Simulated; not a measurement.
# The cost of calculations on RuC32

The system is a supercell of composition RuC32. A run at the HSE06 level (33 atoms, 1×1×1 shifted k mesh) needed 17 s, on 8 threads of an Intel Xeon 6975P-C (Granite Rapids), building on an earlier run.

Cell: 33 atoms, edges of 6.186 Å, angles of 109.5°, 5.52 Å³ per atom. Single points with forces, run with an electronic-structure code. Settings: a 1×1×1 shifted k mesh; spin-polarised; total moment held. Each one ran with 8 threads of an Intel Xeon 6975P-C (Granite Rapids).

| Method | Basis | Gap (eV) | Largest force (eV/Å) | Net moment (μB) | Wall time | Notes |
| --- | --- | --- | --- | --- | --- | --- |
| PBE | PAW (an earlier set), 550 eV | 0.57 | 0.025 | 2.00 | 2.2 s |  |
| r²SCAN | PAW (an earlier set), 500 eV | 1.05 | 0.478 | 2.00 | 4.8 s |  |
| HSE06 | PAW (an earlier set), 420 eV | – | 0.407 | – | 17 s | started from an earlier run; also populations, field gradients and analysis of states |

No ratio to PBE is drawn for r²SCAN or HSE06, since the runs differ in settings. At one k point in this cell, the results of HSE06 may be off.

The HSE06 run was launched with `dft run input.yaml --threads 8 --pin off --max-ram 19783MiB --backend cpu --events-out ev --progress --plain --runs-dir out`.

Each time is the wall time of a single run on a shared host, where other jobs can slow it. The program was a development build of December 2026, and later builds may differ in speed. With spin, its times can include a search for a lower state. Gaps lie between the cell's highest filled and lowest empty level on the k mesh. The 1×1×1 mesh is coarse, and a denser one would cost more. The results hold for the settings shown, and need not be converged.
